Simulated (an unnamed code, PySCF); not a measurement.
# C5H6F3 at 4 levels of theory: results, times and hardware

C5H6F3 (SMILES C=C([CH+]C)C(F)(F)F) has 14 atoms, and is taken here with a charge of +1 and with spin multiplicity 1. A run at the CCSD(T)/def2-SVP level (142 basis functions) needed 44 s in the unnamed code, on 4 threads of an Arm Neoverse V1.

Neighbour distances: C–F 1.33 to 1.34 Å, C–C 1.37 to 1.53 Å, C–H 1.09 to 1.11 Å. Single points, computed with the unnamed code. Each one ran with 4 threads of an Arm Neoverse V1.

| Method | Basis | Energy (hartree) | Correlation energy (hartree) | Wall time | Notes |
| --- | --- | --- | --- | --- | --- |
| MP2 | def2-TZVPP (332 functions) | −492.56941 | −1.51435 | 9.3 s | 8 frozen orbitals |
| CCSD(T) | def2-SVP (142 functions) | −491.74302 | −1.27656 | 44 s | 8 frozen orbitals |

No cost ratio is given, since the runs differ in settings.

Another geometry was used too. Neighbour distances: C–F 1.32 to 1.34 Å, C–C 1.36 to 1.54 Å, C–H 1.08 to 1.11 Å. TDDFT calculation with polarisability, computed with PySCF 2.14.0 (with in-house routines). Settings: def2-SVPD (217 functions); density fitting; PBE0 (6 singlets and 2 triplets). Result: lowest singlet excitation 4.46 eV, HOMO–LUMO gap 5.43 eV.

Another geometry was used too. Neighbour distances: C–F 1.32 to 1.33 Å, C–C 1.36 to 1.54 Å, C–H 1.08 to 1.10 Å. Single point, run with the unnamed code. Settings: def2-SVP (142 functions); no search from other starts. r²SCAN-D4 took 2.0 s on 4 threads of an Arm Neoverse V1. Result: energy −492.72214 hartree.

The CCSD(T)/def2-SVP run was launched with `dft run input.yaml --threads 4 --pin off --max-ram 7830MiB --events-out events.jsonl --progress --plain --runs-dir runs`.

Each time is the wall time of a single run on a shared host, where other jobs can slow it. The unnamed code was a development build of December 2026, and later builds may differ in speed. Unless noted, its times include a search for a lower state from other starts. The results hold for the settings shown, and need not be converged.
